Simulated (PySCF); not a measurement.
# What KT3 and PBE0 cost for C4H4FS2

C4H4FS2 (SMILES Cc1s[cH+]sc1F) has 11 atoms, and is taken here with a charge of +1 and with spin multiplicity 1. An NMR calculation at the PBE0/pcSseg-1 level (153 basis functions) finished in 20 s in PySCF, on 1 thread of an Arm Neoverse V2. Every run below took under a minute.

Neighbour distances: C–S 1.68 to 1.74 Å, C–F 1.32 Å, C–C 1.36 to 1.48 Å, C–H 1.08 to 1.09 Å. NMR calculations, run with PySCF 2.14.0 (with in-house routines). Settings: density fitting.

| Method | Basis | Mean C shielding (ppm) | Mean H shielding (ppm) | HOMO–LUMO gap (eV) | Wall time | Hardware | Notes |
| --- | --- | --- | --- | --- | --- | --- | --- |
| KT3 | STO-3G (47 functions) | 128.5 | 28.36 | 3.31 | 15 s | 1 thread, AMD EPYC |  |
| PBE0 | pcSseg-1 (153 functions) | 53.4 | 26.72 | 4.92 | 20 s | 1 thread, Arm Neoverse V2 | also field gradients, a triplet excitation and fields on a grid |

No cost ratio is given, since the runs differ in hardware and settings.

Times are wall-clock times, each measured once on a host shared with other jobs, which makes it rough. The results hold for the settings shown, and need not be converged.
